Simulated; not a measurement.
# What PBE and r²SCAN cost for YbGa

The system is a crystal of composition YbGa. A run at the r²SCAN level (2 atoms, 11×11×12 k mesh) took 71 s, on 1 thread of an Arm Neoverse V1. Every run below took under five minutes.

Cell: 2 atoms, space group P4/mmm, edges of 3.651, 3.651 and 3.531 Å, angles of 90°, 23.53 Å³ per atom. Single points with forces and stress, computed with an electronic-structure code. Settings: an 11×11×12 k mesh; no spin polarisation. Each one ran with 1 thread of an Arm Neoverse V1.

| Method | Basis | Gap (eV) | Pressure (GPa) | Wall time | Notes |
| --- | --- | --- | --- | --- | --- |
| LDA | all-electron LAPW | none | −5.8 | 1.7 min | also bands on a path |
| PBE | all-electron LAPW | none | −0.5 | 1.8 min | also bands on a path |
| r²SCAN | PAW with unfrozen cores, 280 eV | none | −2.1 | 71 s | also field gradients |

No ratio to PBE is drawn for r²SCAN, since the runs differ in settings.

The r²SCAN run was launched with `dft run input.yaml --threads 1 --pin off --max-ram 3072MiB --backend cpu --events-out ev --progress --plain --runs-dir out`.

Each time is the wall time of a single run on a host shared with other jobs, which makes it rough. The program was a development build of December 2026, and later builds may differ in speed. The results hold for the settings shown, and need not be converged.
